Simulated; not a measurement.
# Ca3In2N4: results and run times by method

The system is a crystal of composition Ca3In2N4. A run at the r²SCAN level (18 atoms, 4×4×5 k mesh) finished in 2.6 min, on 1 thread of an Arm Neoverse V2.

Cell: 18 atoms, space group C2/c, edges of 7.038, 7.038 and 6.007 Å, angles of 90.3°, 90.3° and 77°, 16.11 Å³ per atom. Single points with forces, stress, populations and field gradients, run with an electronic-structure code. Settings: a 4×4×5 k mesh; no spin polarisation. Hardware for each run: 1 thread of an Arm Neoverse V2.
- PBE (plane waves to 420 eV with PAW): 66 s; gap 0.85 eV, pressure −0.3 GPa, largest force 0.019 eV/Å
- r²SCAN (plane waves to 500 eV with PAW; also fields on a grid): 2.6 min; gap 1.23 eV, pressure −2.9 GPa, largest force 0.251 eV/Å

No cost ratio is given, since the runs differ in settings.

The r²SCAN run was launched with `dft run input.yaml --threads 1 --pin off --max-ram 2560MiB --backend cpu --events-out ev --progress --plain --runs-dir out`.

Times are wall-clock times, each measured once on a shared host, where other jobs can slow it. The program was a development build of December 2026, and later builds may differ in speed. Gaps are read on the k mesh, which can miss the band edges. Results belong to these settings; their convergence is not shown here.
